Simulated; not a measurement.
# The cost of calculations on Hg3TlS2

The system is a crystal of composition Hg3TlS2. A run at the r²SCAN level (6 atoms, 8×6×6 k mesh) took 97 s, on 1 thread of an Arm Neoverse V2. Every run below took under ten minutes.

Cell: 6 atoms, space group Pmm2, edges of 3.891, 6.570 and 6.607 Å, angles of 90°, 28.15 Å³ per atom. Single points with forces and stress, computed with an electronic-structure code. Settings: an 8×6×6 k mesh; no spin polarisation. Each run used 1 thread of an Arm Neoverse V2.

| Method | Basis | Gap (eV) | Pressure (GPa) | Largest force (eV/Å) | Wall time | Notes |
| --- | --- | --- | --- | --- | --- | --- |
| PBE | PAW, 420 eV | none | 0.0 | 0.006 | 5.1 min | also bands on a path, DOS, Bader charges, populations and fields on a grid |
| r²SCAN | PAW, 500 eV | none | −1.7 | 0.129 | 97 s |  |

No cost ratio is given, since the runs differ in settings.

The r²SCAN run was launched with `dft run input.yaml --threads 1 --pin off --max-ram 2560MiB --backend cpu --events-out ev --progress --plain --runs-dir out`.

Times are wall-clock times, each measured once on a shared host, where other jobs can slow it. The program was a development build of December 2026, and later builds may differ in speed. Results belong to these settings; their convergence is not shown here.
